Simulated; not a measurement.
# C3H2Al: results and run times by method

C3H2Al (SMILES [CH2-]C#[C][Al]) has 6 atoms, and is taken here with a charge of −1 and with spin multiplicity 1. A run at the CCSD(T)/def2-SVPD level (100 basis functions) finished in 11 s, on 1 thread of an Arm Neoverse V1. Every run below took under a minute.

Neighbour distances: Al–C 1.86 Å, C–C 1.28 to 1.35 Å, C–H 1.09 Å. Single points, computed with an electronic-structure code. Each run used 1 thread of an Arm Neoverse V1.
- PBE0 (def2-TZVPD, 172 functions; also forces): 7.2 s; energy −357.67411 hartree, HOMO–LUMO gap 2.87 eV
- MP2 (def2-TZVPPD, 193 functions; 8 frozen orbitals): 7.2 s; energy −357.18488 hartree, correlation energy −0.54220 hartree
- CCSD(T) (def2-SVPD, 100 functions; 8 frozen orbitals): 11 s; energy −356.95118 hartree, correlation energy −0.51870 hartree

No ratio to PBE0/def2-TZVPD is drawn for MP2/def2-TZVPPD or CCSD(T)/def2-SVPD, since the runs differ in settings.

Another geometry was used too. Neighbour distances: Al–C 1.87 Å, C–C 1.26 to 1.34 Å, C–H 1.09 Å. Single point, computed with an electronic-structure code. Settings: def2-SVPD (100 functions); no search from other starts. r²SCAN-D4 took 2.9 s on 1 thread of an Arm Neoverse V1. Result: energy −357.62787 hartree.

The CCSD(T)/def2-SVPD run was launched with `dft run input.yaml --threads 1 --pin off --max-ram 2610MiB --events-out events.jsonl --progress --plain --runs-dir runs`.

Each time is the wall time of a single run on a host shared with other jobs, which makes it rough. The times of the program are those of a development build of December 2026. Unless noted, its times include a search for a lower state from other starts. The results hold for the settings shown, and need not be converged.
